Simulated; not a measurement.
Timings for CH6BGaO2: HF and r²SCAN

CH6BGaO2 has 11 atoms, and is taken here as neutral and with spin multiplicity 1. A run at the r²SCAN-D4/def2-SVP level (118 basis functions) took 5.1 s, on 2 threads of an Intel Xeon at 2.5 GHz (Skylake/Cascade Lake). Every run below took under ten seconds.

Neighbour distances include: Ga–O 1.78 Å, B–O 1.35 Å, O–H 0.96 Å, C–H 1.08 to 1.09 Å. No bond of normal length joins CH4 and GaBH2O2, which come within 3.01 Å. Single points, computed with an electronic-structure code. Hardware for each run: 2 threads of an Intel Xeon at 2.5 GHz (Skylake/Cascade Lake).

Method     Basis                     Energy (hartree)  Wall time  Notes
r²SCAN-D4  def2-SVP (118 functions)  −2141.46302       5.1 s      no search from other starts
HF         STO-3G (44 functions)     −2113.92343       9.0 s

No ratio is drawn from the two times, since the runs differ in settings.

The r²SCAN-D4/def2-SVP run was launched with:
    dft run input.yaml --threads 2 --pin off --max-ram 4350MiB --events-out events.jsonl --progress --plain --runs-dir runs

Times are wall-clock times, each measured once on a shared host, where other jobs can slow it. The times of the program are those of a development build of December 2026. Unless noted, its times include a search for a lower state from other starts. The results hold for the settings shown, and need not be converged.
